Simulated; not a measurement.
# What LDA and r²SCAN cost for CeSiO4

The system is a crystal of composition CeSiO4. A run at the r²SCAN level (12 atoms, 6×6×6 k mesh) finished in 30 s, on 4 threads of an Arm Neoverse V1. Every run below took under a minute.

Cell: 12 atoms, space group I4_1/amd, edges of 5.894 Å, angles of 106.4°, 106.4° and 115.7°, 13.02 Å³ per atom. Single points with forces, stress and populations, run with an electronic-structure code. Settings: a 6×6×6 k mesh; no spin polarisation. Hardware for each run: 4 threads of an Arm Neoverse V1.
- LDA (plane waves to 420 eV with PAW): 7.7 s; gap 1.46 eV, pressure −9.2 GPa, largest force 0.176 eV/Å
- PBEsol (plane waves to 420 eV with PAW): 8.1 s; gap 1.49 eV, pressure −4.8 GPa, largest force 0.085 eV/Å
- r²SCAN (plane waves to 500 eV with PAW; also fields on a grid): 30 s; gap 1.76 eV, pressure −4.5 GPa, largest force 0.351 eV/Å

No ratio to LDA is drawn for r²SCAN, since the runs differ in settings.

Starting cell: 12 atoms, space group I4_1/amd, edges of 5.893 Å, angles of 106.4°, 106.4° and 115.7°, 13.01 Å³ per atom. Relaxation at fixed volume, computed with an electronic-structure code. Settings: plane waves to 500 eV with PAW; a 4×4×4 k mesh; no spin polarisation. r²SCAN took 33 s on 4 threads of an Arm Neoverse V1. Result: gap 1.75 eV.

The r²SCAN (single point) run was launched with `dft run input.yaml --threads 4 --pin off --max-ram 8192MiB --backend cpu --events-out ev --progress --plain --runs-dir out`.

Times are wall-clock times, each measured once on a shared host, where other jobs can slow it. The program was a development build of December 2026, and later builds may differ in speed. Gaps are read on the k mesh, which can miss the band edges. The results hold for the settings shown, and need not be converged.
